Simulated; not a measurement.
# Timings for P2O2: HF and r²SCAN

P2O2 (SMILES O=P[O+]=[P-]) has 4 atoms, and is taken here as neutral and with spin multiplicity 1. A run at the r²SCAN-D4/def2-SVP level (64 basis functions) finished in 5.4 s, on 2 threads of an Intel Xeon at 2.5 GHz (Skylake/Cascade Lake).

Neighbour distances: P–O 1.45 to 1.66 Å. Single points, computed with an electronic-structure code. Each run used 2 threads of an Intel Xeon at 2.5 GHz (Skylake/Cascade Lake).

| Method | Basis | Energy (hartree) | Wall time | Notes |
| --- | --- | --- | --- | --- |
| r²SCAN-D4 | def2-SVP (64 functions) | −832.62696 | 5.4 s | no search from other starts |
| HF | STO-3G (28 functions) | −821.34645 | 1.6 s |  |

No cost ratio is given, since the runs differ in settings. A busy host probably lengthened the run of r²SCAN-D4/def2-SVP.

The r²SCAN-D4/def2-SVP run was launched with `dft run input.yaml --threads 2 --pin off --max-ram 4350MiB --events-out events.jsonl --progress --plain --runs-dir runs`.

Times are wall-clock times, each measured once on a shared host, where other jobs can slow it. The times of the program are those of a development build of December 2026. Unless noted, its times include a search for a lower state from other starts. Results belong to these settings; their convergence is not shown here.
